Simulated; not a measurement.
# Timings for TlBiS2: PBE and r²SCAN

The system is a crystal of composition TlBiS2. A run at the r²SCAN level (8 atoms, 6×4×4 k mesh) needed 29 s, on 2 threads of an Arm Neoverse V2. Every run below took under a minute.

Cell: 8 atoms, space group Pmmn, edges of 4.072, 5.875 and 9.126 Å, angles of 90°, 27.29 Å³ per atom. Single points with forces, stress and bands on a path, run with an electronic-structure code. Settings: a 6×4×4 k mesh; no spin polarisation. Each run used 2 threads of an Arm Neoverse V2.
- PBE (plane waves to 420 eV with PAW): 13 s; gap 0.35 eV, pressure 1.1 GPa, largest force 0.139 eV/Å
- r²SCAN (plane waves to 500 eV with PAW): 29 s; gap 0.54 eV, pressure 0.0 GPa, largest force 0.002 eV/Å

No ratio is drawn from the two times, since the runs differ in settings.

The r²SCAN run was launched with `dft run input.yaml --threads 2 --pin off --max-ram 3686MiB --backend cpu --events-out ev --progress --plain --runs-dir out`.

Each time is the wall time of a single run on a shared host, where other jobs can slow it. The times of the program are those of a development build of December 2026. Gaps are read on the k mesh, which can miss the band edges. Results belong to these settings; their convergence is not shown here.
